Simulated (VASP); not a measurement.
# MgTi16: results and run times by method

The system is a slab of composition MgTi16. A run at the r²SCAN level (17 atoms, 6×6×1 k mesh) took 76 min in VASP, with 4 MPI ranks on an Intel Xeon 6975P-C (Granite Rapids).

Cell: 17 atoms, edges of 5.728, 5.728 and 22.241 Å, angles of 90°, 90° and 120°. Single point with forces, stress and fields on a grid, computed with VASP 6.6.1. Settings: plane waves to 520 eV with PAW (Mg, Ti_sv); a 6×6×1 k mesh; no spin polarisation. LDA took 50 min with 1 MPI rank on an Intel Xeon Platinum 8375C (Ice Lake). Result: no gap, largest force 0.809 eV/Å.

The forces show that the atoms are well away from equilibrium.

Another structure of this composition: 17 atoms, edges of 5.900, 5.900 and 27.716 Å, angles of 90°, 90° and 60°. Single point with forces and stress, run with VASP 6.6.1. Settings: plane waves to 520 eV with PAW (Mg, Ti_sv); a 6×6×1 k mesh; no spin polarisation. r²SCAN took 76 min with 4 MPI ranks on an Intel Xeon 6975P-C (Granite Rapids). Result: no gap, largest force 0.659 eV/Å.

The forces show that the atoms are well away from equilibrium. The time of r²SCAN includes a first step with PBE, which took 23 min. A busy host probably lengthened the run of r²SCAN.

Each step of the r²SCAN run was launched with `mpirun -np 4 vasp_std > vasp.out`.

Each time is the wall time of a single run on a shared host, where other jobs can slow it. Results belong to these settings; their convergence is not shown here.
